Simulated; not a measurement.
The cost of calculations on Pb2O4

Pb2O4 has 6 atoms, and is taken here with a charge of −1 and with spin multiplicity 2. A run at the PBE0-D4/def2-TZVPD level (272 basis functions) took 39 s, on 4 threads of an Arm Neoverse V2. Every run below took under a minute.

Neighbour distances: Pb–Pb 3.45 Å, Pb–O 2.11 to 2.54 Å, O–O 1.38 to 1.54 Å. Single points, run with an electronic-structure code. Settings: def2-TZVPD (272 functions); unrestricted; no search from other starts; core potential. Hardware for each run: 4 threads of an Arm Neoverse V2.

Method     Energy (hartree)  Wall time  Notes
PBE-D4     −686.52967        9.0 s      started from an earlier run
r²SCAN-D4  −686.78042        50 s       started from an earlier run
PBE0-D4    −686.40702        39 s

No ratio to PBE-D4 is drawn for r²SCAN-D4 or PBE0-D4, because of different settings or a start from an earlier run. The highest filled level lies above zero in at least one run, where the extra charge is then held only by the finite basis.

The PBE0-D4 run was launched with:
    dft run in.yaml --threads 4 --pin off --events-out ev --progress --plain --max-ram 4787MiB

Each time is the wall time of a single run on a shared host, where other jobs can slow it. The times of the program are those of a development build of December 2026. The results hold for the settings shown, and need not be converged.
